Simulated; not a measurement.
# What r²SCAN and CCSD(T) cost for C4H5BrF2

C4H5BrF2 (SMILES CC=CC(F)(F)Br) has 12 atoms, and is taken here as neutral and with spin multiplicity 1. A run at the CCSD(T)/def2-SVP level (141 basis functions) finished in 44 s, on 4 threads of an Arm Neoverse V1.

Neighbour distances: C–Br 2.00 Å, C–F 1.34 Å, C–C 1.34 to 1.49 Å, C–H 1.09 to 1.10 Å. Single points, computed with an electronic-structure code. Each run used 4 threads of an Arm Neoverse V1.

| Method | Basis | Energy (hartree) | Correlation energy (hartree) | Wall time | Notes |
| --- | --- | --- | --- | --- | --- |
| MP2 | def2-TZVPP (304 functions) | −2927.22691 | −1.42734 | 9.3 s | 15 frozen orbitals |
| CCSD(T) | def2-SVP (141 functions) | −2926.27448 | −1.21396 | 44 s | 15 frozen orbitals |

No cost ratio is given, since the runs differ in settings.

Another geometry was used too. Neighbour distances: C–Br 2.01 Å, C–F 1.34 Å, C–C 1.33 to 1.48 Å, C–H 1.08 to 1.09 Å. Single point, run with an electronic-structure code. Settings: def2-SVP (141 functions); no search from other starts. r²SCAN-D4 took 2.4 s on 4 threads of an Arm Neoverse V1. Result: energy −2928.49335 hartree.

The CCSD(T)/def2-SVP run was launched with `dft run input.yaml --threads 4 --pin off --max-ram 7830MiB --events-out events.jsonl --progress --plain --runs-dir runs`.

Times are wall-clock times, each measured once on a shared host, where other jobs can slow it. The times of the program are those of a development build of December 2026. Unless noted, its times include a search for a lower state from other starts. The results hold for the settings shown, and need not be converged.
